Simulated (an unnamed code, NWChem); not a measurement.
What PBE0 cost for SiNH2Cl2

SiNH2Cl2 (SMILES [NH][SiH](Cl)Cl) has 6 atoms, and is taken here as neutral and with spin multiplicity 2. A run at the PBE0/def2-SVP level (78 basis functions) finished in 19 s in the unnamed code, on 1 thread of an Arm Neoverse V1.

Neighbour distances: Si–Cl 2.04 Å, Si–N 1.73 Å, Si–H 1.47 Å, N–H 1.02 Å. Single points with forces, run with the unnamed code. Settings: unrestricted. Each one ran with 1 thread of an Arm Neoverse V1.

Method  Basis                    Energy (hartree)  Correlation energy (hartree)  Dipole (D)  Wall time  Notes
HF      def2-SVP (78 functions)  −1263.20020       –                             0.54        7.8 s
B3LYP   6-31G* (76 functions)    −1265.88692       –                             0.57        20 s
PBE0    def2-SVP (78 functions)  −1264.98551       –                             0.58        19 s
CCSD    STO-3G (34 functions)    −1249.84124       −0.09349                      –           2.8 s      16 frozen orbitals

No ratio to HF/def2-SVP is drawn for B3LYP/6-31G*, PBE0/def2-SVP or CCSD/STO-3G, because of different settings or searches for a lower state.

The geometry is the same as above. Single points with forces, computed with NWChem 7.3.0. Settings: unrestricted. Each one ran with 1 thread of an AMD EPYC 9R45 (Zen 5).

Method  Basis                      Energy (hartree)  Dipole (D)
SVWN5   6-311+G** (124 functions)  −1261.37537       0.43
HF      def2-SVP (78 functions)    −1263.20020       0.54
PBE0    def2-SVP (78 functions)    −1264.98551       0.58

No ratio to SVWN5/6-311+G** is drawn for PBE0/def2-SVP, since the runs differ in settings.

The PBE0/def2-SVP (unnamed code) run was launched with:
    dft run molecule.yaml --threads 1 --pin off --max-ram 2610MiB --events-out events.jsonl --progress --plain --runs-dir runs

Times are wall-clock times, each measured once on a shared host, where other jobs can slow it. The times of the unnamed code are those of a development build of December 2026. Unless noted, its times include a search for a lower state from other starts. Results belong to these settings; their convergence is not shown here.
